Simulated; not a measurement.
# CH3ClF2SSi at 2 levels of theory: results, times and hardware

CH3ClF2SSi has 9 atoms, and is taken here with a charge of −1 and with spin multiplicity 2. A run at the B3LYP5/6-31G* level (102 basis functions) needed 18 s, on 4 threads of an Arm Neoverse V1. Every run below took under a minute.

Neighbour distances include: Si–Cl 2.02 Å, Si–S 2.08 Å, Si–F 1.58 Å, C–S 1.82 Å. Single points, run with an electronic-structure code. Each one ran with 4 threads of an Arm Neoverse V1.
- wPBEh (def2-mTZVPP, 163 functions; restricted open-shell; no search from other starts; density fitting): 2.4 s; energy −1387.18231 hartree
- B3LYP5 (6-31G*, 102 functions; unrestricted): 18 s; energy −1387.31998 hartree

No cost ratio is given, since the runs differ in settings.

The B3LYP5/6-31G* run was launched with `dft run in.yaml --threads 4 --pin off --events-out ev --progress --plain --max-ram 10444MiB`.

Times are wall-clock times, each measured once on a host shared with other jobs, which makes it rough. The program was a development build of December 2026, and later builds may differ in speed. Unless noted, its times include a search for a lower state from other starts. Results belong to these settings; their convergence is not shown here.
